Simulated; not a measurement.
# What HF and r²SCAN cost for C4H6BrClF2

C4H6BrClF2 (SMILES FCC(CCl)C(F)Br) has 14 atoms, and is taken here as neutral and with spin multiplicity 1. A run at the r²SCAN-D4/def2-SVP level (164 basis functions) took 3.6 s, on 4 threads of an Arm Neoverse V1. Every run below took under ten seconds.

Neighbour distances include: C–Br 1.96 Å, C–Cl 1.79 Å, C–F 1.35 to 1.37 Å, C–C 1.52 to 1.53 Å. Single points, computed with an electronic-structure code. Each run used 4 threads of an Arm Neoverse V1.

| Method | Basis | Energy (hartree) | Wall time | Notes |
| --- | --- | --- | --- | --- |
| r²SCAN-D4 | def2-SVP (164 functions) | −3389.13475 | 3.6 s | no search from other starts |
| HF | STO-3G (63 functions) | −3348.44501 | 0.38 s |  |

No ratio is drawn from the two times, since the runs differ in settings.

The r²SCAN-D4/def2-SVP run was launched with `dft run input.yaml --threads 4 --pin off --max-ram 7830MiB --events-out events.jsonl --progress --plain --runs-dir runs`.

Each time is the wall time of a single run on a shared host, where other jobs can slow it. The times of the program are those of a development build of December 2026. Unless noted, its times include a search for a lower state from other starts. Results belong to these settings; their convergence is not shown here.
